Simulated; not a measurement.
# What PBE and HSE06 cost for LiBr

The system is a crystal of composition LiBr. A run at the HSE06 level (4 atoms, 6×6×2 k mesh) finished in 2.3 min, on 1 thread of an Arm Neoverse V1.

Cell: 4 atoms, space group P-3m1, edges of 4.239, 4.239 and 12.899 Å, angles of 90°, 90° and 120°, 50.17 Å³ per atom. Single points with forces, stress, DOS and populations, run with an electronic-structure code. Settings: plane waves to 420 eV with PAW; a 6×6×2 k mesh; no spin polarisation. Each run used 1 thread of an Arm Neoverse V1.
- PBE (also bands on a path, Bader charges and fields on a grid): 42 s; gap 4.93 eV, pressure 0.0 GPa
- HSE06: 2.3 min; gap 6.05 eV, pressure −0.1 GPa

No cost ratio is given, since the runs differ in settings. The gap is 1.12 eV wider with HSE06 than with PBE.

The HSE06 run was launched with `dft run input.yaml --threads 1 --pin off --max-ram 2048MiB --backend cpu --events-out ev --progress --plain --runs-dir out`.

Each time is the wall time of a single run on a shared host, where other jobs can slow it. The times of the program are those of a development build of December 2026. Gaps are read on the k mesh, which can miss the band edges. The results hold for the settings shown, and need not be converged.
